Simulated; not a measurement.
What PBE and CCSD(T) cost for SiHClF

SiHClF has 4 atoms, and is taken here with a charge of −1 and with spin multiplicity 1. A run at the CCSD(T)/def2-TZVPPD level (156 basis functions) finished in 21 s, on 2 threads of an Arm Neoverse V1.

Neighbour distances: Si–Cl 2.06 Å, Si–F 1.64 Å. No bond of normal length joins SiClF and H, which come within 2.60 Å. Single points, computed with an electronic-structure code. Settings: def2-TZVPPD (156 functions). Hardware for each run: 2 threads of an Arm Neoverse V1.

Method     Energy (hartree)  Correlation energy (hartree)  HOMO–LUMO gap (eV)  Wall time  Notes
PBE-D4     −849.80625        –                             –                   1.4 s
r²SCAN-D4  −850.12636        –                             –                   3.5 s
B3LYP-D4   −850.27009        –                             –                   2.2 s
PBE0-D4    −849.85121        –                             1.45                1.9 s
ωB97M-V    −850.15042        –                             –                   7.5 s
CCSD(T)    −849.13284        −0.63636                      –                   21 s       11 frozen orbitals

At the same numerical settings on the same kind of machine, r²SCAN-D4 took about 2.6 times as long as PBE-D4, ωB97M-V about 5.6 times and CCSD(T) about 16 times. The highest filled level lies above zero in at least one run, where the extra charge is then held only by the finite basis. The T1 diagnostic reaches 0.051, so coupled cluster is less dependable here than usual.

The CCSD(T) run was launched with:
    dft run in.yaml --threads 2 --pin off --events-out ev --progress --plain --max-ram 4352MiB

Times are wall-clock times, each measured once on a shared host, where other jobs can slow it. The times of the program are those of a development build of December 2026. Unless noted, its times include a search for a lower state from other starts. The results hold for the settings shown, and need not be converged.
